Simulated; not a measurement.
# GaAsH2: results and run times by method

GaAsH2 has 4 atoms, and is taken here as neutral and with spin multiplicity 1. A run at the CCSDTQ/cc-pVDZ level (64 basis functions) finished in 16 s, on one NVIDIA H100 GPU and 2 threads of an AMD EPYC 7R13 (Zen 3). Every run below took under five minutes.

Neighbour distances: Ga–As 2.42 Å, Ga–H 1.57 Å. Single points, computed with an electronic-structure code.

| Method | Basis | Energy (hartree) | Correlation energy (hartree) | Dipole (D) | Wall time | Hardware | Notes |
| --- | --- | --- | --- | --- | --- | --- | --- |
| PBE | cc-pVTZ (114 functions) | −4161.31639 | – | – | 29 s | 1 thread, AMD EPYC 7R13 (Zen 3) | unrestricted |
| B97M-V | cc-pVTZ (114 functions) | −4161.16857 | – | – | 1.9 min | 1 thread, AMD EPYC 7R13 (Zen 3) | unrestricted |
| r²SCAN | cc-pVTZ (114 functions) | −4161.93113 | – | 0.28 | 72 s | 1 thread, AMD EPYC 7R13 (Zen 3) | unrestricted; also forces |
| HF | cc-pVTZ (114 functions) | −4158.67047 | – | – | 15 s | 1 thread, AMD EPYC 7R13 (Zen 3) | unrestricted |
| B3LYP | cc-pVTZ (114 functions) | −4162.04934 | – | – | 28 s | 1 thread, AMD EPYC 7R13 (Zen 3) | unrestricted |
| PBE0 | cc-pVTZ (114 functions) | −4161.42515 | – | 0.27 | 31 s | 1 thread, AMD EPYC 7R13 (Zen 3) | unrestricted; also forces |
| ωB97M-V | cc-pVTZ (114 functions) | −4161.71667 | – | 0.28 | 74 s | 1 thread, AMD EPYC 7R13 (Zen 3) | unrestricted; also forces |
| B2PLYP | cc-pVTZ (114 functions) | −4161.12148 | – | – | 25 s | 1 thread, AMD EPYC 7R13 (Zen 3) | 28 frozen orbitals; unrestricted |
| RPA@PBE | cc-pVTZ (114 functions) | −4158.98118 | −0.36123 | – | 36 s | 1 thread, AMD EPYC 7R13 (Zen 3) | 28 frozen orbitals; unrestricted |
| CCSD(T) | cc-pVTZ (114 functions) | −4158.86116 | −0.22793 | – | 20 s | 1 thread, AMD EPYC 7R13 (Zen 3) | 28 frozen orbitals; also forces |
| CCSDT(Q) | cc-pVTZ (114 functions) | −4158.86433 | −0.23109 | – | 9.5 s | 1 × NVIDIA H100 + 2 threads, AMD EPYC 7R13 (Zen 3) | 28 frozen orbitals |
| CCSDTQ | cc-pVDZ (64 functions) | −4158.67813 | −0.19023 | – | 16 s | 1 × NVIDIA H100 + 2 threads, AMD EPYC 7R13 (Zen 3) | 28 frozen orbitals |

No ratio to PBE/cc-pVTZ is drawn for the higher levels, because of different hardware or settings or searches for a lower state. ⟨S²⟩ of the unrestricted determinant reaches 1.01, against 0.00 for a pure spin state. CCSDT(Q)/cc-pVTZ lies 3.17 millihartree below CCSD(T)/cc-pVTZ. A busy host probably lengthened the run of CCSDTQ/cc-pVDZ.

The CCSDTQ/cc-pVDZ run was launched with `dft run in.yaml --threads 2 --pin off --events-out ev --progress --plain --max-ram 24576MiB --backend cuda --devices 0, --max-vram 18GiB`.

Times are wall-clock times, each measured once on a host shared with other jobs, which makes it rough. Other jobs may have used the GPU too. The times of the program are those of a development build of December 2026. Unless noted, its times include a search for a lower state from other starts. Results belong to these settings; their convergence is not shown here.
